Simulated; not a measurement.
Sc2RuPt at 2 levels of theory: results, times and hardware

The system is a crystal of composition Sc2RuPt. A relaxation of cell and atoms at the r²SCAN level (4 atoms, 12×12×12 k mesh) finished in 1.7 min, on 1 thread of an Arm Neoverse V1. Every run below took under five minutes.

Starting cell: 4 atoms, space group Fm-3m, edges of 4.572 Å, angles of 60°, 16.89 Å³ per atom. Relaxations of cell and atoms, computed with an electronic-structure code. Settings: a 12×12×12 k mesh; no spin polarisation.

Method  Basis        Relaxed volume (Å³/atom)  Gap (eV)  Wall time  Hardware
PBE     PAW, 420 eV  17.07                     none      34 s       1 thread, Arm Neoverse V2
r²SCAN  PAW, 500 eV  16.80                     none      1.7 min    1 thread, Arm Neoverse V1

No ratio is drawn from the two times, since the runs differ in hardware and settings.

The r²SCAN run was launched with:
    dft run input.yaml --threads 1 --pin off --max-ram 2560MiB --backend cpu --events-out ev --progress --plain --runs-dir out

Times are wall-clock times, each measured once on a host shared with other jobs, which makes it rough. The program was a development build of December 2026, and later builds may differ in speed. Results belong to these settings; their convergence is not shown here.
